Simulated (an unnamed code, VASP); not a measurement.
# Mg4S at 2 levels of theory: results, times and hardware

The system is a crystal of composition Mg4S. A run at the r²SCAN level (5 atoms, 10×10×4 k mesh) needed 87 s in the unnamed code, on 1 thread of an AMD EPYC (Zen 3).

Starting cell: 5 atoms, space group C2/m, edges of 3.491, 3.491 and 10.766 Å, angles of 99°, 99° and 61.3°, 22.63 Å³ per atom. Relaxation of cell and atoms, computed with VASP 6.6.1. Settings: plane waves to 600 eV with PAW (Mg, S); a 10×10×4 k mesh; no spin polarisation; PBE. Result: relaxed volume 22.55 Å³/atom, no gap.

Another cell: 5 atoms, edges of 3.498, 3.498 and 10.885 Å, angles of 99.4°, 99.4° and 59.8°, 22.62 Å³ per atom. Single point with forces and stress, computed with the unnamed code. Settings: plane waves to 500 eV with PAW; a 10×10×4 k mesh; no spin polarisation. r²SCAN took 87 s on 1 thread of an AMD EPYC (Zen 3). Result: no gap, pressure −0.8 GPa, largest force 0.125 eV/Å.

The r²SCAN run was launched with `dft run input.yaml --threads 1 --pin off --max-ram 2560MiB --backend cpu --events-out ev --progress --plain --runs-dir out`.

Times are wall-clock times, each measured once on a host shared with other jobs, which makes it rough. The unnamed code was a development build of December 2026, and later builds may differ in speed. The results hold for the settings shown, and need not be converged.
